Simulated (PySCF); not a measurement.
# C4H2BF3: results and run times by method

C4H2BF3 (SMILES FC=CC#CB(F)F) has 10 atoms, and is taken here as neutral and with spin multiplicity 1. An NMR calculation at the PBE0/pcSseg-1 level (146 basis functions) took 10 s in PySCF, on 1 thread of an Arm Neoverse V2. Every run below took under a minute.

Neighbour distances include: C–F 1.33 Å, B–F 1.32 Å, C–C 1.21 to 1.40 Å, B–C 1.51 Å. NMR calculations, run with PySCF 2.14.0 (with in-house routines). Settings: density fitting. Each one ran with 1 thread of an Arm Neoverse V2.
- PBE0 (pcSseg-1, 146 functions; also field gradients): 10 s; mean C shielding 68.3 ppm, mean H shielding 25.49 ppm, HOMO–LUMO gap 5.64 eV
- ωB97X-D (aug-cc-pVDZ, 202 functions): 35 s; mean C shielding 87.9 ppm, mean H shielding 25.51 ppm, HOMO–LUMO gap 9.09 eV

No ratio is drawn from the two times, since the runs differ in settings.

Each time is the wall time of a single run on a host shared with other jobs, which makes it rough. Results belong to these settings; their convergence is not shown here.
